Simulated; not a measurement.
The cost of calculations on C6CrO6

C6CrO6 has 13 atoms, and is taken here as neutral and with spin multiplicity 3, which need not be its ground state. A run at the MP2/def2-SVP level (199 basis functions) needed 17 s, on 4 threads of an Intel Xeon Platinum 8259CL (Cascade Lake), building on an earlier run. Every run below took under ten minutes.

Neighbour distances: Cr–C 1.90 to 2.44 Å, C–O 1.16 Å. Single points, run with an electronic-structure code. Settings: unrestricted; no search from other starts; started from an earlier run. Hardware for each run: 4 threads of an Intel Xeon Platinum 8259CL (Cascade Lake).

Method      Basis                      Energy (hartree)  Correlation energy (hartree)  Wall time  Notes
PBE-D4      def2-TZVP (417 functions)  −1723.88084       –                             19 s
r²SCAN-D4   def2-TZVP (417 functions)  −1724.43460       –                             32 s
HF          def2-TZVP (417 functions)  −1719.86224       –                             5.5 min
PBE0-D4     def2-TZVP (417 functions)  −1723.79499       –                             3.7 min
r²SCANh-D4  def2-TZVP (417 functions)  −1724.34710       –                             82 s
MP2         def2-SVP (199 functions)   −1721.12063       −2.22468                      17 s       17 frozen orbitals

No ratio to PBE-D4/def2-TZVP is drawn for the higher levels, because of different settings or a start from an earlier run. ⟨S²⟩ of the unrestricted determinant reaches 2.94, against 2.00 for a pure spin state.

The MP2/def2-SVP run was launched with:
    dft run in.yaml --threads 4 --pin off --events-out ev --progress --plain --max-ram 9574MiB

Times are wall-clock times, each measured once on a host shared with other jobs, which makes it rough. The times of the program are those of a development build of December 2026. The results hold for the settings shown, and need not be converged.
